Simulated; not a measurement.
# C5H7BOS: results and run times by method

C5H7BOS (SMILES Bc1sccc1OC) has 15 atoms, and is taken here as neutral and with spin multiplicity 1. A run at the CCSD(T)/def2-SVP level (151 basis functions) finished in 81 s, on 2 threads of an Arm Neoverse V1. Every run below took under five minutes.

Neighbour distances include: C–S 1.70 to 1.75 Å, C–O 1.34 to 1.41 Å, C–C 1.38 to 1.42 Å, B–C 1.51 Å. Single points, computed with an electronic-structure code. Each one ran with 2 threads of an Arm Neoverse V1.
- MP2 (def2-TZVPP, 357 functions; 12 frozen orbitals): 25 s; energy −691.88905 hartree, correlation energy −1.31362 hartree
- CCSD(T) (def2-SVP, 151 functions; 12 frozen orbitals): 81 s; energy −691.26612 hartree, correlation energy −1.16189 hartree

No ratio is drawn from the two times, since the runs differ in settings.

Another geometry was used too. Neighbour distances include: C–S 1.71 to 1.75 Å, C–O 1.35 to 1.41 Å, C–C 1.36 to 1.41 Å, B–C 1.51 Å. Single point, computed with an electronic-structure code. Settings: def2-SVP (151 functions); no search from other starts. r²SCAN-D4 took 4.5 s on 2 threads of an Arm Neoverse V1. Result: energy −692.43841 hartree, HOMO–LUMO gap 3.39 eV.

The CCSD(T)/def2-SVP run was launched with `dft run input.yaml --threads 2 --pin off --max-ram 5220MiB --events-out events.jsonl --progress --plain --runs-dir runs`.

Times are wall-clock times, each measured once on a shared host, where other jobs can slow it. The program was a development build of December 2026, and later builds may differ in speed. Unless noted, its times include a search for a lower state from other starts. The results hold for the settings shown, and need not be converged.
